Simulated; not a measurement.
The cost of calculations on C6H12O2

C6H12O2 (SMILES COC(C)(C)C(C)=O) has 20 atoms, and is taken here as neutral and with spin multiplicity 1. A run at the CCSD(T)/def2-SVP level (172 basis functions) finished in 1.7 min, on 4 threads of an Arm Neoverse V1. Every run below took under five minutes.

Neighbour distances: C–O 1.21 to 1.43 Å, C–C 1.50 to 1.55 Å, C–H 1.10 to 1.11 Å. Single points, run with an electronic-structure code. Each run used 4 threads of an Arm Neoverse V1.

Method   Basis                       Energy (hartree)  Correlation energy (hartree)  Wall time  Notes
MP2      def2-TZVPP (416 functions)  −385.55482        −1.49800                      24 s       8 frozen orbitals
CCSD(T)  def2-SVP (172 functions)    −384.95131        −1.33079                      1.7 min    8 frozen orbitals

No ratio is drawn from the two times, since the runs differ in settings.

Another geometry was used too. Neighbour distances: C–O 1.20 to 1.42 Å, C–C 1.50 to 1.54 Å, C–H 1.09 to 1.10 Å. Single point, computed with an electronic-structure code. Settings: def2-SVP (172 functions); no search from other starts. r²SCAN-D4 took 2.9 s on 4 threads of an Arm Neoverse V1. Result: energy −385.79108 hartree.

The CCSD(T)/def2-SVP run was launched with:
    dft run input.yaml --threads 4 --pin off --max-ram 8700MiB --events-out events.jsonl --progress --plain --runs-dir runs

Times are wall-clock times, each measured once on a host shared with other jobs, which makes it rough. The times of the program are those of a development build of December 2026. Unless noted, its times include a search for a lower state from other starts. The results hold for the settings shown, and need not be converged.
